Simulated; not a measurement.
The cost of calculations on Pt2B

The system is a crystal of composition Pt2B. A run at the r²SCAN level (6 atoms, 8×6×10 k mesh) finished in 26 s, on 1 thread of an Intel Xeon Platinum 8488C (Sapphire Rapids). Every run below took under five minutes.

Cell: 6 atoms, space group Pnnm, edges of 4.339, 5.605 and 3.283 Å, angles of 90°, 13.31 Å³ per atom. Single points with forces and stress, computed with an electronic-structure code. Settings: an 8×6×10 k mesh; no spin polarisation. Hardware for each run: 1 thread of an Intel Xeon Platinum 8488C (Sapphire Rapids).

Method  Basis        Gap (eV)  Pressure (GPa)  Largest force (eV/Å)  Wall time  Notes
PBE     PAW, 420 eV  none      0.0             0.005                 1.8 min    also bands on a path, DOS, Bader charges and populations
r²SCAN  PAW, 500 eV  none      −4.0            0.071                 26 s

No ratio is drawn from the two times, since the runs differ in settings.

The r²SCAN run was launched with:
    dft run input.yaml --threads 1 --pin off --max-ram 2560MiB --backend cpu --events-out ev --progress --plain --runs-dir out

Times are wall-clock times, each measured once on a shared host, where other jobs can slow it. The times of the program are those of a development build of December 2026. The results hold for the settings shown, and need not be converged.
